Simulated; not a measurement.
# The cost of calculations on YTlF6

The system is a crystal of composition YTlF6. A run at the r²SCAN level (8 atoms, 6×6×6 k mesh) needed 5.3 s, on 4 threads of an Arm Neoverse V2, building on an earlier run. Every run below took under a minute.

Cell: 8 atoms, space group Fm-3m, edges of 6.181 Å, angles of 60°, 20.87 Å³ per atom. Single points, computed with an electronic-structure code. Settings: no spin polarisation. Each one ran with 4 threads of an Arm Neoverse V2.
- PBE (plane waves to 420 eV with PAW; 4×4×4 mesh; also forces and stress): 0.77 s; gap 4.08 eV, pressure 0.0 GPa, largest force 0.001 eV/Å
- PBEsol (plane waves to 420 eV with PAW; 6×6×6 mesh; also forces, stress, bands on a path, DOS, Bader charges, populations and fields on a grid): 18 s; gap 4.00 eV, pressure −2.4 GPa, largest force 0.033 eV/Å
- r²SCAN (plane waves to 500 eV with PAW; 6×6×6 mesh; started from an earlier run; also bands on a path): 5.3 s; gap 4.70 eV

No ratio to PBE is drawn for r²SCAN, since the runs differ in settings.

The r²SCAN run was launched with `dft run input.yaml --threads 4 --pin off --max-ram 8192MiB --backend cpu --events-out ev --progress --plain --runs-dir out`.

Times are wall-clock times, each measured once on a shared host, where other jobs can slow it. The program was a development build of December 2026, and later builds may differ in speed. Gaps are read on the k mesh, which can miss the band edges. The results hold for the settings shown, and need not be converged.
